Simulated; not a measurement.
# The cost of calculations on Si15C15S

The system is a supercell of composition Si15C15S with a charge of −1 per cell. A run at the HSE06 level (31 atoms, 1×1×1 shifted k mesh) finished in 20 s, on one NVIDIA H100 GPU and 2 threads of an AMD EPYC 7R13 (Zen 3), building on an earlier run. Every run below took under a minute.

Cell: 31 atoms, edges of 7.586 Å, angles of 109.5°, 10.84 Å³ per atom. Single points with forces, computed with an electronic-structure code. Settings: a 1×1×1 shifted k mesh; spin-polarised; total moment held. Each run used one NVIDIA H100 GPU and 2 threads of an AMD EPYC 7R13 (Zen 3).

| Method | Basis | Gap (eV) | Largest force (eV/Å) | Net moment (μB) | Wall time | Notes |
| --- | --- | --- | --- | --- | --- | --- |
| LDA | PAW (an earlier set), 420 eV | 0.04 | 0.286 | 1.00 | 2.9 s |  |
| PBE | PAW (an earlier set), 550 eV | 0.07 | 0.041 | 1.00 | 2.3 s |  |
| r²SCAN | PAW (an earlier set), 500 eV | 0.32 | 0.380 | 1.00 | 3.0 s |  |
| HSE06 | PAW (an earlier set), 420 eV | – | 0.441 | – | 20 s | started from an earlier run; also populations, field gradients and analysis of states |

No ratio to PBE is drawn for r²SCAN or HSE06, since the runs differ in settings. At one k point in this cell, the results of HSE06 may be off.

Times are wall-clock times, each measured once on a host shared with other jobs, which makes it rough. Other jobs may have used the GPU too. The program was a development build of December 2026, and later builds may differ in speed. With spin, its times can include a search for a lower state. Gaps lie between the cell's highest filled and lowest empty level on the k mesh. The 1×1×1 mesh is coarse, and a denser one would cost more. The results hold for the settings shown, and need not be converged.
